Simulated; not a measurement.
# How long does PBE0 take for Cd8Te9?

Cd8Te9 has 17 atoms, and is taken here with a charge of −1 and with spin multiplicity 2. A run at the PBE0-D4/def2-SVP level (482 basis functions) took 4.9 s, on one NVIDIA H100 GPU and 2 threads of an AMD EPYC 7R13 (Zen 3), building on an earlier run.

Neighbour distances: Te–Te 2.74 to 3.32 Å, Cd–Te 2.73 to 3.33 Å, Cd–Cd 2.83 to 3.57 Å. Single points, computed with an electronic-structure code. Settings: def2-SVP (482 functions); unrestricted; no search from other starts; density fitting; core potential; started from an earlier run. Hardware for each run: one NVIDIA H100 GPU and 2 threads of an AMD EPYC 7R13 (Zen 3).

| Method | Energy (hartree) | Wall time | Notes |
| --- | --- | --- | --- |
| BLYP-D4 | −3753.99307 | 6.0 s |  |
| PBE-D4 | −3754.72879 | 10 s | also forces |
| r²SCAN-D4 | −3756.08905 | 11 s |  |
| PBE0-D4 | −3754.76998 | 4.9 s |  |

No ratio to PBE-D4 is drawn for r²SCAN-D4 or PBE0-D4, since the runs differ in settings.

The PBE0-D4 run was launched with `dft run in.yaml --threads 2 --pin off --events-out ev --progress --plain --max-ram 22528MiB --backend cuda --devices 0, --max-vram 18GiB`.

Each time is the wall time of a single run on a shared host, where other jobs can slow it. Other jobs may have used the GPU too. The program was a development build of December 2026, and later builds may differ in speed. Results belong to these settings; their convergence is not shown here.
